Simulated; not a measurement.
# Timings for C6H7NO: r²SCAN, CCSD(T) and more

C6H7NO (SMILES C=Cc1cnc(C)o1) has 15 atoms, and is taken here as neutral and with spin multiplicity 1. A run at the CCSD(T)/def2-SVP level (147 basis functions) finished in 1.8 min, on 2 threads of an Intel Xeon at 2.5 GHz (Skylake/Cascade Lake). Every run below took under five minutes.

Neighbour distances: C–O 1.36 to 1.37 Å, C–N 1.30 to 1.38 Å, C–C 1.34 to 1.48 Å, C–H 1.09 to 1.10 Å. Single points, computed with an electronic-structure code. Each run used 2 threads of an Intel Xeon at 2.5 GHz (Skylake/Cascade Lake).

| Method | Basis | Energy (hartree) | Correlation energy (hartree) | Wall time | Notes |
| --- | --- | --- | --- | --- | --- |
| MP2 | def2-TZVPP (346 functions) | −362.09228 | −1.38853 | 42 s | 8 frozen orbitals |
| CCSD(T) | def2-SVP (147 functions) | −361.52627 | −1.23061 | 1.8 min | 8 frozen orbitals |

No cost ratio is given, since the runs differ in settings.

Another geometry was used too. Neighbour distances: C–O 1.34 to 1.36 Å, C–N 1.30 to 1.36 Å, C–C 1.33 to 1.48 Å, C–H 1.07 to 1.09 Å. Single point, run with an electronic-structure code. Settings: def2-SVP (147 functions); no search from other starts. r²SCAN-D4 took 6.0 s on 2 threads of an Intel Xeon at 2.5 GHz (Skylake/Cascade Lake). Result: energy −362.33064 hartree, HOMO–LUMO gap 3.83 eV.

The CCSD(T)/def2-SVP run was launched with `dft run input.yaml --threads 2 --pin off --max-ram 5220MiB --events-out events.jsonl --progress --plain --runs-dir runs`.

Times are wall-clock times, each measured once on a host shared with other jobs, which makes it rough. The program was a development build of December 2026, and later builds may differ in speed. Unless noted, its times include a search for a lower state from other starts. Results belong to these settings; their convergence is not shown here.
